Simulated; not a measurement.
# C4H7NS: results and run times by method

C4H7NS (SMILES CC1CC(=S)N1) has 13 atoms, and is taken here as neutral and with spin multiplicity 1. A run at the CCSD(T)/def2-SVP level (123 basis functions) took 17 s, on 2 threads of an Intel Xeon at 2.7 GHz. Every run below took under a minute.

Neighbour distances include: C–S 1.63 Å, C–N 1.36 to 1.47 Å, C–C 1.51 to 1.56 Å, N–H 1.02 Å. Single points, run with an electronic-structure code. Hardware for each run: 2 threads of an Intel Xeon at 2.7 GHz.

| Method | Basis | Energy (hartree) | Correlation energy (hartree) | Wall time | Notes |
| --- | --- | --- | --- | --- | --- |
| MP2 | def2-TZVPP (295 functions) | −608.62985 | −1.04007 | 11 s | 10 frozen orbitals |
| CCSD(T) | def2-SVP (123 functions) | −608.14736 | −0.92826 | 17 s | 10 frozen orbitals |

No cost ratio is given, since the runs differ in settings.

Another geometry was used too. Neighbour distances include: C–S 1.62 Å, C–N 1.35 to 1.45 Å, C–C 1.51 to 1.54 Å, N–H 1.01 Å. Single point, computed with an electronic-structure code. Settings: def2-SVP (123 functions); no search from other starts. r²SCAN-D4 took 2.4 s on 2 threads of an Intel Xeon at 2.7 GHz. Result: energy −609.13222 hartree.

The CCSD(T)/def2-SVP run was launched with `dft run input.yaml --threads 2 --pin off --max-ram 4350MiB --events-out events.jsonl --progress --plain --runs-dir runs`.

Each time is the wall time of a single run on a shared host, where other jobs can slow it. The times of the program are those of a development build of December 2026. Unless noted, its times include a search for a lower state from other starts. Results belong to these settings; their convergence is not shown here.
